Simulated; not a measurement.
# The cost of calculations on C5H6BrFS

C5H6BrFS (SMILES FC1CCC(Br)C1=S) has 14 atoms, and is taken here as neutral and with spin multiplicity 1. A run at the CCSD(T)/def2-SVP level (164 basis functions) finished in 89 s, on 4 threads of an Arm Neoverse V1. Every run below took under five minutes.

Neighbour distances include: C–Br 1.97 Å, C–S 1.61 Å, C–F 1.38 Å, C–C 1.51 to 1.53 Å. Single points, run with an electronic-structure code. Each run used 4 threads of an Arm Neoverse V1.

| Method | Basis | Energy (hartree) | Correlation energy (hartree) | Wall time | Notes |
| --- | --- | --- | --- | --- | --- |
| MP2 | def2-TZVPP (360 functions) | −3263.83449 | −1.51970 | 19 s | 20 frozen orbitals |
| CCSD(T) | def2-SVP (164 functions) | −3262.84293 | −1.31846 | 89 s | 20 frozen orbitals |

No ratio is drawn from the two times, since the runs differ in settings.

Another geometry was used too. Neighbour distances include: C–Br 1.97 Å, C–S 1.61 Å, C–F 1.37 Å, C–C 1.50 to 1.53 Å. Single point, run with an electronic-structure code. Settings: def2-SVP (164 functions); no search from other starts. r²SCAN-D4 took 2.9 s on 4 threads of an Arm Neoverse V1. Result: energy −3265.46606 hartree.

The CCSD(T)/def2-SVP run was launched with `dft run input.yaml --threads 4 --pin off --max-ram 7830MiB --events-out events.jsonl --progress --plain --runs-dir runs`.

Times are wall-clock times, each measured once on a shared host, where other jobs can slow it. The program was a development build of December 2026, and later builds may differ in speed. Unless noted, its times include a search for a lower state from other starts. Results belong to these settings; their convergence is not shown here.
